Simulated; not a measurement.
C9H17NOZr: results and run times by method

C9H17NOZr has 29 atoms, and is taken here as neutral and with spin multiplicity 1. A run at the CCSD(T)/def2-TZVPP level (635 basis functions) needed 3.1 min, on one NVIDIA H100 GPU and 11 threads of an AMD EPYC 7R13 (Zen 3). Every run below took under five minutes.

Neighbour distances include: Zr–O 1.93 Å, Zr–N 2.04 Å, Zr–C 2.26 to 2.87 Å, C–O 1.38 Å. Single points, computed with an electronic-structure code. Settings: core potential. Each one ran with one NVIDIA H100 GPU and 11 threads of an AMD EPYC 7R13 (Zen 3).

Method     Basis                        Energy (hartree)  Correlation energy (hartree)  HOMO–LUMO gap (eV)  Dipole (D)  Wall time  Notes
LDA        def2-TZVPP (635 functions)   −526.13224        –                             3.77                –           3.2 s
BLYP-D4    def2-TZVPP (635 functions)   −530.32064        –                             3.87                –           2.2 s
B97M-V     def2-TZVPP (635 functions)   −530.52618        –                             4.33                –           3.5 s
r²SCAN-D4  def2-TZVPP (635 functions)   −530.27669        –                             4.23                1.61        3.1 s      also forces
HSE06-D4   def2-TZVPP (635 functions)   −529.92556        –                             5.14                –           2.7 s
LC-ωPBE    def2-TZVPP (635 functions)   −530.22014        –                             10.64               –           3.5 s
PBE0-D4    def2-TZVPP (635 functions)   −529.95610        –                             5.91                –           2.3 s
B2PLYP     def2-TZVPP (635 functions)   −530.01721        –                             –                   –           3.9 s      11 frozen orbitals
MP2        def2-QZVPP (1218 functions)  −529.38802        −2.53240                      –                   –           7.0 s      11 frozen orbitals
RPA@PBE    def2-TZVPP (635 functions)   −530.43386        −3.74001                      –                   –           5.5 s      11 frozen orbitals
CCSD(T)    def2-TZVPP (635 functions)   −529.35512        −2.52507                      –                   –           3.1 min    11 frozen orbitals

No ratio to LDA/def2-TZVPP is drawn for the higher levels, because of different settings or a GPU on a shared host.

The CCSD(T)/def2-TZVPP run was launched with:
    dft run in.yaml --threads 11 --pin off --events-out ev --progress --plain --max-ram 110592MiB --backend cuda --devices 0, --max-vram 75GiB

Each time is the wall time of a single run on a host shared with other jobs, which makes it rough. The program was a development build of December 2026, and later builds may differ in speed. Unless noted, its times include a search for a lower state from other starts. Results belong to these settings; their convergence is not shown here.
